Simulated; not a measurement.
# What PBE and CCSD(T) cost for CH4AlSi

CH4AlSi has 7 atoms, and is taken here as neutral and with spin multiplicity 2. A run at the CCSD(T)/def2-TZVPP level (171 basis functions) finished in 64 s, on 2 threads of an Intel Xeon Platinum 8259CL (Cascade Lake). Every run below took under five minutes.

Neighbour distances include: Al–Si 2.44 Å, Si–C 1.72 Å, Si–H 1.49 Å, Al–H 1.60 Å. Single points, computed with an electronic-structure code. Settings: def2-TZVPP (171 functions); unrestricted. Each one ran with 2 threads of an Intel Xeon Platinum 8259CL (Cascade Lake).

| Method | Energy (hartree) | Correlation energy (hartree) | Wall time | Notes |
| --- | --- | --- | --- | --- |
| PBE-D4 | −572.02446 | – | 5.5 s |  |
| r²SCAN-D4 | −572.28249 | – | 14 s |  |
| B3LYP-D4 | −572.41804 | – | 6.5 s |  |
| PBE0-D4 | −572.07678 | – | 8.0 s |  |
| ωB97M-V | −572.28702 | – | 20 s |  |
| CCSD(T) | −571.38145 | −0.39142 | 64 s | 11 frozen orbitals |

No ratio to PBE-D4 is drawn for the higher levels, because of different settings or searches for a lower state. ⟨S²⟩ of the unrestricted determinant reaches 1.28, against 0.75 for a pure spin state. The T1 diagnostic reaches 0.066, so coupled cluster is less dependable here than usual.

The CCSD(T) run was launched with `dft run in.yaml --threads 2 --pin off --events-out ev --progress --plain --max-ram 4352MiB`.

Each time is the wall time of a single run on a shared host, where other jobs can slow it. The program was a development build of December 2026, and later builds may differ in speed. Unless noted, its times include a search for a lower state from other starts. The results hold for the settings shown, and need not be converged.
